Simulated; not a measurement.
# The cost of calculations on B4PbO2

B4PbO2 has 7 atoms, and is taken here as neutral and with spin multiplicity 1. A run at the B2PLYP/def2-TZVPPD level needed 11 s, on 8 threads of an AMD EPYC 7R43 (Zen 3). Every run below took under a minute.

Neighbour distances: B–Pb 2.21 Å, B–O 1.22 Å, B–B 1.56 to 1.64 Å. Single points, computed with an electronic-structure code. Settings: def2-TZVPPD; core potential. Each one ran with 8 threads of an AMD EPYC 7R43 (Zen 3).

| Method | Energy (hartree) | Wall time | Notes |
| --- | --- | --- | --- |
| PBE-D4 | −442.57475 | 2.9 s |  |
| r²SCAN-D4 | −442.79050 | 3.7 s |  |
| B3LYP-D4 | −442.93755 | 3.1 s |  |
| PBE0-D4 | −442.53952 | 2.8 s |  |
| ωB97M-V | −442.68879 | 16 s |  |
| B2PLYP | −442.43109 | 11 s | 10 frozen orbitals |

With matching settings and hardware, r²SCAN-D4 took about 1.3 times as long as PBE-D4, ωB97M-V about 5.3 times and B2PLYP about 3.7 times.

The B2PLYP run was launched with `dft run input.yaml --threads 8 --pin off --max-ram 22528MiB --backend cpu --events-out ev --progress --plain --runs-dir out`.

Each time is the wall time of a single run on a host shared with other jobs, which makes it rough. The program was a development build of December 2026, and later builds may differ in speed. Unless noted, its times include a search for a lower state from other starts. The results hold for the settings shown, and need not be converged.
